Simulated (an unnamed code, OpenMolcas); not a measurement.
# How long does CCSD(T) take for CH4Se?

CH4Se (SMILES C[SeH]) has 6 atoms, and is taken here as neutral and with spin multiplicity 3, which need not be its ground state. A run at the CCSD(T)/pcseg-1 level (61 basis functions) needed 14 s in OpenMolcas, on 1 thread of an AMD EPYC 7R43 (Zen 3).

Neighbour distances: C–Se 1.95 Å, Se–H 1.47 Å, C–H 1.09 Å. Single point, computed with OpenMolcas 26.06. Settings: pcseg-1 (61 functions); restricted open-shell. CCSD(T) (10 frozen orbitals) took 14 s on 1 thread of an AMD EPYC 7R43 (Zen 3). Result: energy −2439.84213 hartree.

Another geometry was used too. Neighbour distances: C–Se 1.95 Å, Se–H 1.47 Å, C–H 1.10 Å. Single point, run with the unnamed code. Settings: def2-TZVPD (130 functions); unrestricted PBE0. Result: energy −2441.57798 hartree.

The CCSD(T)/pcseg-1 run was launched with `pymolcas job.input > job.log`.

Times are wall-clock times, each measured once on a shared host, where other jobs can slow it. The unnamed code was a development build of December 2026. Results belong to these settings; their convergence is not shown here.
